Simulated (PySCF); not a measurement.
# What KT3 and PBE0 cost for C4H13FSSi2

C4H13FSSi2 (SMILES CS[SiH2][SiH2]C1CC1.F) has 21 atoms, and is taken here as neutral and with spin multiplicity 1. An NMR calculation at the PBE0/pcSseg-1 level (222 basis functions) took 2.2 min in PySCF, on 1 thread of an Arm Neoverse N1. Every run below took under five minutes.

Neighbour distances include: Si–S 2.18 Å, Si–Si 2.31 Å, C–S 1.82 Å, Si–C 1.88 Å. No bond of normal length joins C4H12SSi2 and HF, which come within 2.07 Å. NMR calculations with field gradients, run with PySCF 2.14.0 (with in-house routines). Settings: pcSseg-1 (222 functions); density fitting. Each one ran with 1 thread of an Arm Neoverse N1.
- KT3: 2.7 min; mean C shielding 177.5 ppm, mean H shielding 29.27 ppm, HOMO–LUMO gap 4.87 eV
- PBE0: 2.2 min; mean C shielding 180.9 ppm, mean H shielding 29.15 ppm, HOMO–LUMO gap 6.80 eV

No cost ratio is given, since the runs differ in settings.

Times are wall-clock times, each measured once on a shared host, where other jobs can slow it. Results belong to these settings; their convergence is not shown here.
